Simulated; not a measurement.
# How long does CCSD(T) take for NaSiHO?

NaSiHO (SMILES [O]1[Na-][SiH+]1) has 4 atoms, and is taken here as neutral and with spin multiplicity 1. A run at the CCSD(T)/def2-TZVPP level (119 basis functions) took 18 s, on 1 thread of an Arm Neoverse V1. Every run below took under a minute.

Neighbour distances: Na–Si 2.80 Å, Si–O 1.59 Å, Na–O 2.09 Å, Si–H 1.55 Å. Single points, run with an electronic-structure code. Each run used 1 thread of an Arm Neoverse V1.
- PBE0 (def2-TZVPD, 127 functions; also forces): 3.9 s; energy −527.36759 hartree, HOMO–LUMO gap 3.20 eV, dipole 7.50 D
- CCSD(T) (def2-TZVPP, 119 functions; 7 frozen orbitals): 18 s; energy −526.85041 hartree, correlation energy −0.55880 hartree

No ratio is drawn from the two times, since the runs differ in settings.

Another geometry was used too. Neighbour distances: Na–Si 2.62 Å, Si–O 1.54 Å, Na–O 1.95 Å, Si–H 1.51 Å. Single point, computed with an electronic-structure code. Settings: def2-SVP (52 functions); no search from other starts. r²SCAN-D4 took 1.8 s on 1 thread of an Arm Neoverse V1. Result: energy −527.31326 hartree.

The CCSD(T)/def2-TZVPP run was launched with `dft run input.yaml --threads 1 --pin off --max-ram 2610MiB --events-out events.jsonl --progress --plain --runs-dir runs`.

Times are wall-clock times, each measured once on a host shared with other jobs, which makes it rough. The program was a development build of December 2026, and later builds may differ in speed. Unless noted, its times include a search for a lower state from other starts. The results hold for the settings shown, and need not be converged.
